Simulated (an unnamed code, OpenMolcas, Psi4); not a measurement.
# The cost of calculations on InSiH3OCl

InSiH3OCl (SMILES [SiH3][O][In][Cl]) has 7 atoms, and is taken here as neutral and with spin multiplicity 4, which need not be its ground state. A run at the CCSD(T)/def2-SVP level (91 basis functions) took 3.2 min in the unnamed code, on 1 thread of an Arm Neoverse V2.

Neighbour distances: In–Cl 2.35 Å, In–O 1.99 Å, Si–O 1.63 Å, Si–H 1.49 Å. Single points, computed with the unnamed code. Settings: def2-SVP (91 functions); unrestricted; core potential. Hardware for each run: 1 thread of an Arm Neoverse V2.

| Method | Energy (hartree) | Correlation energy (hartree) | Wall time | Notes |
| --- | --- | --- | --- | --- |
| BLYP | −1016.37976 | – | 40 s |  |
| PBE | −1016.02521 | – | 41 s |  |
| r²SCAN | −1016.42866 | – | 98 s |  |
| HF | −1013.88267 | – | 16 s |  |
| B3LYP | −1016.53941 | – | 62 s |  |
| HSE06 | −1016.06109 | – | 48 s |  |
| ωB97M-V | −1016.29516 | – | 3.8 min |  |
| B2PLYP | −1015.80296 | – | 48 s | 15 frozen orbitals |
| MP2 | −1014.30834 | −0.42567 | 20 s | 15 frozen orbitals |
| RPA@PBE0 | −1014.56213 | −0.76094 | 73 s | 15 frozen orbitals |
| CCSD(T) | −1014.37552 | −0.49285 | 3.2 min | 15 frozen orbitals |

No ratio to PBE is drawn for the higher levels, because of different settings or searches for a lower state. MP2 gives 86 % of the correlation energy of CCSD(T).

The geometry is the same as above. Single points, run with Psi4 1.11. Settings: def2-SVP (91 functions); unrestricted; core potential.

| Method | Energy (hartree) | Correlation energy (hartree) | Dipole (D) | Notes |
| --- | --- | --- | --- | --- |
| PBE | −1016.02521 | – | 3.07 | also forces |
| M06-L | −1016.57310 | – | 3.64 | also forces |
| HF | −1013.88267 | – | 7.65 | also forces |
| PBE0 | −1016.07873 | – | 3.57 | also forces |
| B2PLYP | −1015.79260 | – | – | 15 frozen orbitals; density fitting for correlation |
| MP2 | −1014.30834 | −0.42567 | – | 15 frozen orbitals |
| MP3 | −1014.34966 | −0.46699 | – | 15 frozen orbitals |
| CCSD | −1014.36375 | −0.48108 | – | 15 frozen orbitals |

MP2 gives 88 % of the correlation energy of CCSD.

The geometry is the same as above. Single points, computed with OpenMolcas 26.06. Settings: def2-SVP (91 functions); unrestricted; core potential. Each run used 1 thread of an Intel Xeon 6975P-C (Granite Rapids).

| Method | Energy (hartree) | Dipole (D) |
| --- | --- | --- |
| PBE | −1016.02521 | 3.07 |
| M06-L | −1016.57304 | 3.64 |
| HF | −1013.88267 | 7.65 |
| PBE0 | −1016.07873 | 3.57 |

The CCSD(T) run was launched with `dft run in.yaml --threads 1 --pin off --max-ram 3480MiB --events-out events.jsonl --progress --plain --runs-dir runs`.

Each time is the wall time of a single run on a host shared with other jobs, which makes it rough. The unnamed code was a development build of December 2026, and later builds may differ in speed. Unless noted, its times include a search for a lower state from other starts. The results hold for the settings shown, and need not be converged.
